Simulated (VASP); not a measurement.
# Timings for Mg7Cr16O32: PBE, HSE06 and more

The system is a supercell of composition Mg7Cr16O32. A run at the HSE06 level (55 atoms, 1×1×1 k mesh) finished in 24 min in VASP, with 4 MPI ranks on an Intel Xeon Platinum 8375C (Ice Lake).

Cell: 55 atoms, edges of 8.344 Å, angles of 90°, 10.56 Å³ per atom. Single points with forces, stress and populations, computed with VASP 6.6.1. Settings: a 1×1×1 k mesh; spin-polarised.

| Method | Basis | Pressure (GPa) | Largest force (eV/Å) | Net moment (μB) | Wall time | Hardware | Notes |
| --- | --- | --- | --- | --- | --- | --- | --- |
| PBE | PAW (Cr_pv, Mg, O), 520 eV | 1.3 | 0.231 | 0.18 | 9.3 min | 1 MPI rank, Intel Xeon | also fields on a grid |
| r²SCAN | PAW (Cr_pv, Mg, O), 580 eV | −2.5 | 0.229 | 0.20 | 40 min | 1 MPI rank, AMD EPYC (Zen 5) |  |
| HSE06 | PAW (Cr_pv, Mg, O), 520 eV | −3.6 | 1.115 | 0.00 | 24 min | 4 MPI ranks, Intel Xeon Platinum 8375C (Ice Lake) | PRECFOCK = Fast; also fields on a grid |

No ratio to PBE is drawn for r²SCAN or HSE06, since the runs differ in hardware or settings. The times of r²SCAN and HSE06 include a first step with PBE, which took 12 min and 3.0 min.

Each step of the HSE06 run was launched with `mpirun -np 4 vasp_gam > vasp.out`.

Each time is the wall time of a single run on a host shared with other jobs, which makes it rough. The 1×1×1 mesh is coarse, and a denser one would cost more. Results belong to these settings; their convergence is not shown here.
